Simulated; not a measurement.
# How long does CCSD(T) take for C2H9GeNSi2?

C2H9GeNSi2 (SMILES C[SiH](C#N)[GeH2][SiH3]) has 15 atoms, and is taken here as neutral and with spin multiplicity 1. A run at the CCSD(T)/def2-SVP level (155 basis functions) needed 38 s, on 4 threads of an Arm Neoverse V1.

Neighbour distances include: Ge–Si 2.40 to 2.41 Å, Si–C 1.87 to 1.88 Å, C–N 1.16 Å, Ge–H 1.55 Å. Single points, computed with an electronic-structure code. Hardware for each run: 4 threads of an Arm Neoverse V1.
- MP2 (def2-TZVPP, 351 functions; 22 frozen orbitals): 12 s; energy −2789.77381 hartree, correlation energy −1.02313 hartree
- CCSD(T) (def2-SVP, 155 functions; 22 frozen orbitals): 38 s; energy −2789.07625 hartree, correlation energy −0.94993 hartree

No cost ratio is given, since the runs differ in settings.

Another geometry was used too. Neighbour distances include: Ge–Si 2.35 to 2.36 Å, Si–C 1.87 to 1.90 Å, C–N 1.15 Å, Ge–H 1.52 Å. Single point, run with an electronic-structure code. Settings: def2-SVP (155 functions); no search from other starts. r²SCAN-D4 took 2.5 s on 4 threads of an Arm Neoverse V1. Result: energy −2791.68521 hartree.

The CCSD(T)/def2-SVP run was launched with `dft run input.yaml --threads 4 --pin off --max-ram 7830MiB --events-out events.jsonl --progress --plain --runs-dir runs`.

Times are wall-clock times, each measured once on a host shared with other jobs, which makes it rough. The times of the program are those of a development build of December 2026. Unless noted, its times include a search for a lower state from other starts. The results hold for the settings shown, and need not be converged.
